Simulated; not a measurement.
# What r²SCAN and PBE0 cost for AlNH3O

AlNH3O (SMILES [NH2][AlH][O-]) has 6 atoms, and is taken here with a charge of −1 and with spin multiplicity 3, which need not be its ground state. A run at the PBE0/def2-TZVPD level (147 basis functions) took 13 s, on 1 thread of an Intel Xeon 6975P-C (Granite Rapids). Every run below took under a minute.

Neighbour distances: Al–O 1.66 Å, Al–N 1.83 Å, Al–H 1.63 Å, N–H 1.01 Å. Single point, run with an electronic-structure code. Settings: def2-TZVPD (147 functions); unrestricted. PBE0 took 13 s on 1 thread of an Intel Xeon 6975P-C (Granite Rapids). Result: energy −373.97565 hartree.

Another geometry was used too. Neighbour distances: Al–O 1.60 Å, Al–N 1.85 Å, Al–H 1.59 Å, N–H 1.01 Å. Single point, run with an electronic-structure code. Settings: def2-SVPD (91 functions); unrestricted; no search from other starts. r²SCAN-D4 took 3.3 s on 1 thread of an Intel Xeon 6975P-C (Granite Rapids). Result: energy −373.89058 hartree.

The highest filled level lies above zero in at least one run, where the extra charge is then held only by the finite basis.

The PBE0/def2-TZVPD run was launched with `dft run input.yaml --threads 1 --pin off --max-ram 2610MiB --events-out events.jsonl --progress --plain --runs-dir runs`.

Times are wall-clock times, each measured once on a host shared with other jobs, which makes it rough. The times of the program are those of a development build of December 2026. Unless noted, its times include a search for a lower state from other starts. Results belong to these settings; their convergence is not shown here.
